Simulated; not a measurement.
# LaGa2 at 2 levels of theory: results, times and hardware

The system is a crystal of composition LaGa2. A run at the r²SCAN level (6 atoms, 8×8×8 k mesh) finished in 82 s, on 1 thread of an Intel Xeon Platinum 8259CL (Cascade Lake). Every run below took under five minutes.

Starting cell: 6 atoms, space group Fd-3m, edges of 5.772 Å, angles of 60°, 22.66 Å³ per atom. Relaxation of cell and atoms, computed with an electronic-structure code. Settings: plane waves to 420 eV with PAW; a 4×4×4 k mesh; no spin polarisation. PBE took 17 s on 1 thread of an Intel Xeon Platinum 8259CL (Cascade Lake). Result: relaxed volume 21.99 Å³/atom, no gap.

Another cell: 6 atoms, space group Fd-3m, edges of 5.720 Å, angles of 60°, 22.05 Å³ per atom. Single point with forces and stress, computed with an electronic-structure code. Settings: plane waves to 500 eV with PAW; an 8×8×8 k mesh; no spin polarisation. r²SCAN took 82 s on 1 thread of an Intel Xeon Platinum 8259CL (Cascade Lake). Result: no gap, pressure −1.3 GPa.

The r²SCAN run was launched with `dft run input.yaml --threads 1 --pin off --max-ram 2560MiB --backend cpu --events-out ev --progress --plain --runs-dir out`.

Each time is the wall time of a single run on a shared host, where other jobs can slow it. The program was a development build of December 2026, and later builds may differ in speed. Results belong to these settings; their convergence is not shown here.
